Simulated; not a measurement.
# What PBE and CCSD(T) cost for Al2H3O

Al2H3O (SMILES [OH][AlH][AlH]) has 6 atoms, and is taken here as neutral and with spin multiplicity 2. A run at the CCSD(T)/def2-TZVPP level (157 basis functions) needed 37 s, on 2 threads of an Intel Xeon Platinum 8259CL (Cascade Lake).

Neighbour distances: Al–Al 2.57 Å, Al–O 1.70 Å, Al–H 1.60 Å, O–H 0.96 Å. Single points, computed with an electronic-structure code. Settings: def2-TZVPP (157 functions); unrestricted. Each one ran with 2 threads of an Intel Xeon Platinum 8259CL (Cascade Lake).
- PBE-D4: 3.2 s; energy −561.57664 hartree
- r²SCAN-D4: 4.9 s; energy −561.83812 hartree
- B3LYP-D4: 4.4 s; energy −561.98584 hartree
- PBE0-D4: 4.0 s; energy −561.62172 hartree
- ωB97M-V: 12 s; energy −561.86158 hartree
- CCSD(T) (11 frozen orbitals): 37 s; energy −560.92490 hartree, correlation energy −0.41819 hartree

No ratio to PBE-D4 is drawn for the higher levels, because of different settings or searches for a lower state.

The CCSD(T) run was launched with `dft run in.yaml --threads 2 --pin off --events-out ev --progress --plain --max-ram 4352MiB`.

Each time is the wall time of a single run on a host shared with other jobs, which makes it rough. The program was a development build of December 2026, and later builds may differ in speed. Unless noted, its times include a search for a lower state from other starts. Results belong to these settings; their convergence is not shown here.
